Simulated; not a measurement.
# C3H10InN at 2 levels of theory: results, times and hardware

C3H10InN (SMILES CN(C)[CH2][InH2]) has 15 atoms, and is taken here as neutral and with spin multiplicity 1. A run at the r²SCAN-D4/def2-SVP level (132 basis functions) finished in 2.8 s, on 2 threads of an Arm Neoverse V2.

Neighbour distances: In–C 2.32 Å, C–N 1.42 to 1.43 Å, In–H 1.78 Å, C–H 1.09 to 1.12 Å. Single points, computed with an electronic-structure code. Hardware for each run: 2 threads of an Arm Neoverse V2.
- r²SCAN-D4 (def2-SVP, 132 functions; no search from other starts; core potential): 2.8 s; energy −364.98676 hartree, HOMO–LUMO gap 2.80 eV
- HF (STO-3G, 57 functions): 0.54 s; energy −5854.60448 hartree

No cost ratio is given, since the runs differ in settings.

The r²SCAN-D4/def2-SVP run was launched with `dft run input.yaml --threads 2 --pin off --max-ram 6090MiB --events-out events.jsonl --progress --plain --runs-dir runs`.

Each time is the wall time of a single run on a host shared with other jobs, which makes it rough. The times of the program are those of a development build of December 2026. Unless noted, its times include a search for a lower state from other starts. Results belong to these settings; their convergence is not shown here.
